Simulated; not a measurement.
The cost of calculations on CH3BCl

CH3BCl (SMILES [BH]CCl) has 6 atoms, and is taken here as neutral and with spin multiplicity 2. A run at the CCSD(T)/def2-TZVPP level (146 basis functions) finished in 2.2 min, on 2 threads of an AMD EPYC 7R43 (Zen 3). Every run below took under five minutes.

Neighbour distances: C–Cl 1.81 Å, B–C 1.53 Å, C–H 1.09 Å, B–H 1.19 Å. Single points, computed with an electronic-structure code. Settings: def2-TZVPP (146 functions); unrestricted. Hardware for each run: 2 threads of an AMD EPYC 7R43 (Zen 3).

Method     Energy (hartree)  Correlation energy (hartree)  Wall time  Notes
PBE-D4     −524.61395        –                             10 s
r²SCAN-D4  −524.82801        –                             10 s
B3LYP-D4   −524.92841        –                             9.5 s
PBE0-D4    −524.66426        –                             8.5 s
ωB97M-V    −524.83423        –                             21 s
CCSD(T)    −524.24789        −0.49252                      2.2 min    7 frozen orbitals

No ratio to PBE-D4 is drawn for the higher levels, because of different settings or searches for a lower state.

The CCSD(T) run was launched with:
    dft run in.yaml --threads 2 --pin off --events-out ev --progress --plain --max-ram 4352MiB

Times are wall-clock times, each measured once on a shared host, where other jobs can slow it. The program was a development build of December 2026, and later builds may differ in speed. Unless noted, its times include a search for a lower state from other starts. Results belong to these settings; their convergence is not shown here.
